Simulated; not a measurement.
# How long does CCSD(T) take for CH2Cl3Si?

CH2Cl3Si (SMILES [CH2][Si](Cl)(Cl)Cl) has 7 atoms, and is taken here as neutral and with spin multiplicity 2. A run at the CCSD(T)/def2-TZVPP level (227 basis functions) took 4.2 min, on 4 threads of an AMD EPYC 7B13 (Zen 3).

Neighbour distances: Si–Cl 2.04 Å, Si–C 1.82 Å, C–H 1.08 Å. Single points, run with an electronic-structure code. Settings: unrestricted. Each run used 4 threads of an AMD EPYC 7B13 (Zen 3).

| Method | Basis | Energy (hartree) | Correlation energy (hartree) | Dipole (D) | Wall time | Notes |
| --- | --- | --- | --- | --- | --- | --- |
| LDA | def2-TZVPP (227 functions) | −1703.59169 | – | – | 1.7 s |  |
| revPBE-D4 | def2-TZVPP (227 functions) | −1709.27455 | – | – | 2.8 s |  |
| B97M-V | def2-TZVPP (227 functions) | −1709.15473 | – | – | 10 s |  |
| r²SCAN-D4 | def2-TZVPP (227 functions) | −1709.45043 | – | 1.84 | 6.5 s | also forces |
| HSE06-D4 | def2-TZVPP (227 functions) | −1708.93576 | – | – | 6.5 s |  |
| PBE0-D4 | def2-TZVPP (227 functions) | −1708.96802 | – | – | 6.0 s |  |
| r²SCANh-D4 | def2-TZVPP (227 functions) | −1709.44413 | – | – | 8.0 s |  |
| B2PLYP | def2-TZVPP (227 functions) | −1709.03512 | – | – | 6.0 s | 21 frozen orbitals |
| MP2 | def2-QZVPP (397 functions) | −1707.60865 | −0.89590 | – | 17 s | 21 frozen orbitals |
| RPA@PBE | def2-TZVPP (227 functions) | −1707.96577 | −1.36382 | – | 9.0 s | 21 frozen orbitals |
| CCSD(T) | def2-TZVPP (227 functions) | −1707.58132 | −0.91748 | – | 4.2 min | 21 frozen orbitals |

No ratio to LDA/def2-TZVPP is drawn for the higher levels, because of different settings or searches for a lower state.

The CCSD(T)/def2-TZVPP run was launched with `dft run in.yaml --threads 4 --pin off --events-out ev --progress --plain --max-ram 10444MiB`.

Each time is the wall time of a single run on a shared host, where other jobs can slow it. The program was a development build of December 2026, and later builds may differ in speed. Unless noted, its times include a search for a lower state from other starts. Results belong to these settings; their convergence is not shown here.
